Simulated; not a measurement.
# How long does PBE0 take for Ca6H4O8?

Ca6H4O8 has 18 atoms, and is taken here with a charge of +1 and with spin multiplicity 2. A run at the PBE0-D4/def2-SVP level (276 basis functions) took 2.1 min, on 4 threads of an Arm Neoverse V2. Every run below took under five minutes.

Neighbour distances: Ca–Ca 3.05 to 4.32 Å, Ca–O 2.05 to 2.50 Å, O–H 0.96 to 0.97 Å. Single points, computed with an electronic-structure code. Settings: def2-SVP (276 functions); unrestricted; no search from other starts. Each one ran with 4 threads of an Arm Neoverse V2.

| Method | Energy (hartree) | Wall time | Notes |
| --- | --- | --- | --- |
| PBE-D4 | −4667.52239 | 92 s | started from an earlier run |
| PBE0-D4 | −4667.73511 | 2.1 min |  |

No cost ratio is given, since the runs differ in settings.

The PBE0-D4 run was launched with `dft run in.yaml --threads 4 --pin off --events-out ev --progress --plain --max-ram 6963MiB`.

Times are wall-clock times, each measured once on a host shared with other jobs, which makes it rough. The times of the program are those of a development build of December 2026. The results hold for the settings shown, and need not be converged.
